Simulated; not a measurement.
# Timings for LiAlSi3H8: HF and r²SCAN

LiAlSi3H8 has 13 atoms, and is taken here as neutral and with spin multiplicity 1. A run at the r²SCAN-D4/def2-SVP level (121 basis functions) finished in 2.8 s, on 2 threads of an Intel Xeon at 2.7 GHz. Every run below took under ten seconds.

Neighbour distances include: Si–Si 2.35 to 2.48 Å, Al–Si 2.40 to 2.87 Å, Li–Si 2.60 Å, Li–Al 2.75 Å. Single points, run with an electronic-structure code. Each one ran with 2 threads of an Intel Xeon at 2.7 GHz.

| Method | Basis | Energy (hartree) | Wall time | Notes |
| --- | --- | --- | --- | --- |
| r²SCAN-D4 | def2-SVP (121 functions) | −1122.72126 | 2.8 s | no search from other starts |
| HF | STO-3G (49 functions) | −1107.76481 | 0.55 s |  |

No ratio is drawn from the two times, since the runs differ in settings.

The r²SCAN-D4/def2-SVP run was launched with `dft run input.yaml --threads 2 --pin off --max-ram 4350MiB --events-out events.jsonl --progress --plain --runs-dir runs`.

Times are wall-clock times, each measured once on a host shared with other jobs, which makes it rough. The times of the program are those of a development build of December 2026. Unless noted, its times include a search for a lower state from other starts. Results belong to these settings; their convergence is not shown here.
